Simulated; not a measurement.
# How long does RPA@PBE take for NiH4O4?

NiH4O4 has 9 atoms, and is taken here with a charge of −2 and with spin multiplicity 3, which need not be its ground state. A run at the RPA@PBE/def2-TZVPD level (244 basis functions) needed 14 s, on 4 threads of an Arm Neoverse V1, building on an earlier run. Every run below took under five minutes.

Neighbour distances: Ni–O 1.97 to 2.06 Å, O–H 0.98 Å. Single points, run with an electronic-structure code. Settings: unrestricted; no search from other starts. Each run used 4 threads of an Arm Neoverse V1.

| Method | Basis | Energy (hartree) | Correlation energy (hartree) | Wall time | Notes |
| --- | --- | --- | --- | --- | --- |
| PBE-D4 | def2-TZVPD (244 functions) | −1811.23421 | – | 6.5 s | started from an earlier run |
| B97M-V | def2-TZVPD (244 functions) | −1811.35862 | – | 51 s | started from an earlier run |
| r²SCAN-D4 | def2-TZVPD (244 functions) | −1811.62254 | – | 26 s | started from an earlier run |
| r²SCAN0-D4 | def2-TZVPD (244 functions) | −1811.51601 | – | 39 s | started from an earlier run |
| ωB97M-V | aug-cc-pVDZ (187 functions) | −1821.69682 | – | 81 s | scalar-relativistic |
| ωB97X-V | def2-TZVPD (244 functions) | −1811.50281 | – | 56 s | started from an earlier run |
| PBE-QIDH | def2-TZVPD (244 functions) | −1810.97580 | – | 24 s | 9 frozen orbitals; started from an earlier run |
| MP2 | def2-TZVPD (244 functions) | −1810.32063 | −1.60239 | 14 s | 9 frozen orbitals; started from an earlier run |
| RPA@PBE | def2-TZVPD (244 functions) | −1810.92805 | −2.41484 | 14 s | 9 frozen orbitals; started from an earlier run |

No ratio to PBE-D4/def2-TZVPD is drawn for the higher levels, because of different settings or a start from an earlier run. The highest filled level lies above zero in at least one run, where the extra charge is then held only by the finite basis.

The RPA@PBE/def2-TZVPD run was launched with `dft run in.yaml --threads 4 --pin off --events-out ev --progress --plain --max-ram 8704MiB`.

Times are wall-clock times, each measured once on a shared host, where other jobs can slow it. The program was a development build of December 2026, and later builds may differ in speed. The results hold for the settings shown, and need not be converged.
